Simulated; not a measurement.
The cost of calculations on C6H19AlO4Si

C6H19AlO4Si has 31 atoms, and is taken here as neutral and with spin multiplicity 1. A run at the CCSD(T)/def2-TZVP level (478 basis functions) finished in 5.0 min, on one NVIDIA H100 GPU and 5 threads of an AMD EPYC 7R13 (Zen 3). Every run below took under ten minutes.

Neighbour distances include: Si–O 1.63 to 1.70 Å, Al–O 2.00 Å, Al–C 1.99 to 2.00 Å, C–C 1.53 Å. Single points, run with an electronic-structure code. Each run used one NVIDIA H100 GPU and 5 threads of an AMD EPYC 7R13 (Zen 3).

Method     Basis                      Energy (hartree)  Dipole (D)  Wall time  Notes
LDA        def2-TZVPP                 −1066.76336       2.24        6.2 s      also forces
PBE-D4     def2-TZVPP                 −1072.46658       2.36        4.9 s      also forces
B97M-V     def2-TZVPP                 −1073.18556       2.44        7.5 s      also forces
r²SCAN-D4  def2-TZVPP                 −1073.06204       2.39        7.4 s      also forces
B3LYP-D4   def2-TZVPP                 −1073.50169       2.39        5.0 s      also forces
PBE0-D4    def2-TZVPP                 −1072.56555       2.36        6.5 s      also forces
ωB97M-V    def2-TZVPP                 −1073.13804       2.41        7.7 s      also forces
B2PLYP     def2-TZVPP                 −1072.73672       –           7.5 s
MP2        def2-TZVPP                 −1071.31183       –           4.6 s
CCSD(T)    def2-TZVP (478 functions)  −1071.42690       –           5.0 min

No ratio to PBE-D4/def2-TZVPP is drawn for the higher levels, because of different settings or a GPU on a shared host.

Each time is the wall time of a single run on a shared host, where other jobs can slow it. Other jobs may have used the GPU too. The times of the program are those of a development build of December 2026. Unless noted, its times include a search for a lower state from other starts. The results hold for the settings shown, and need not be converged.
